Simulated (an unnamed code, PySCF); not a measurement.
# The cost of calculations on C6H4ClFO

C6H4ClFO (SMILES Oc1cc(F)ccc1Cl) has 13 atoms, and is taken here as neutral and with spin multiplicity 1. A run at the CCSD(T)/def2-SVP level (150 basis functions) needed 46 s in the unnamed code, on 4 threads of an AMD EPYC 7R43 (Zen 3).

Neighbour distances include: C–Cl 1.76 Å, C–F 1.34 Å, C–O 1.35 Å, C–C 1.40 to 1.42 Å. Single points, run with the unnamed code. Each run used 4 threads of an AMD EPYC 7R43 (Zen 3).

| Method | Basis | Energy (hartree) | Correlation energy (hartree) | Wall time | Notes |
| --- | --- | --- | --- | --- | --- |
| MP2 | def2-TZVPP (346 functions) | −865.10545 | −1.60891 | 13 s | 13 frozen orbitals |
| CCSD(T) | def2-SVP (150 functions) | −864.23338 | −1.36421 | 46 s | 13 frozen orbitals |

No ratio is drawn from the two times, since the runs differ in settings.

Another geometry was used too. Neighbour distances include: C–Cl 1.74 Å, C–F 1.35 Å, C–O 1.34 Å, C–C 1.38 to 1.40 Å. TDDFT calculation with polarisability, computed with PySCF 2.14.0 (with in-house routines). Settings: def2-SVPD (225 functions); density fitting; PBE0 (6 singlets and 2 triplets). Result: lowest singlet excitation 5.10 eV, HOMO–LUMO gap 6.20 eV.

Neighbour distances include: C–Cl 1.74 Å, C–F 1.35 Å, C–O 1.34 Å, C–C 1.38 to 1.40 Å. Single point, computed with the unnamed code. Settings: def2-SVP (150 functions); no search from other starts. r²SCAN-D4 took 2.4 s on 4 threads of an AMD EPYC 7R43 (Zen 3). Result: energy −865.62953 hartree.

The CCSD(T)/def2-SVP run was launched with `dft run input.yaml --threads 4 --pin off --max-ram 7830MiB --events-out events.jsonl --progress --plain --runs-dir runs`.

Each time is the wall time of a single run on a shared host, where other jobs can slow it. The unnamed code was a development build of December 2026, and later builds may differ in speed. Unless noted, its times include a search for a lower state from other starts. The results hold for the settings shown, and need not be converged.
